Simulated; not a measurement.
# How long does CCSD(T) take for CH2NaO?

CH2NaO has 5 atoms, and is taken here with a charge of +1 and with spin multiplicity 1. A run at the CCSD(T)/def2-TZVPP level (122 basis functions) took 8.0 s, on 2 threads of an Arm Neoverse V1. Every run below took under ten seconds.

Neighbour distances: Na–C 2.46 Å, C–O 1.28 Å, O–H 0.98 Å, C–H 1.11 Å. Single points, run with an electronic-structure code. Settings: def2-TZVPP (122 functions). Each run used 2 threads of an Arm Neoverse V1.
- PBE-D4: 1.1 s; energy −276.34838 hartree
- r²SCAN-D4: 1.9 s; energy −276.50219 hartree
- B3LYP-D4: 1.4 s; energy −276.61343 hartree
- PBE0-D4: 1.1 s; energy −276.36503 hartree, HOMO–LUMO gap 5.52 eV
- ωB97M-V: 4.6 s; energy −276.54386 hartree
- CCSD(T) (3 frozen orbitals): 8.0 s; energy −276.13574 hartree, correlation energy −0.58188 hartree

On like hardware and at like settings, r²SCAN-D4 took about 1.7 times as long as PBE-D4, ωB97M-V about 4.1 times and CCSD(T) about 7.3 times.

The CCSD(T) run was launched with `dft run in.yaml --threads 2 --pin off --events-out ev --progress --plain --max-ram 4352MiB`.

Each time is the wall time of a single run on a shared host, where other jobs can slow it. The times of the program are those of a development build of December 2026. Unless noted, its times include a search for a lower state from other starts. The results hold for the settings shown, and need not be converged.
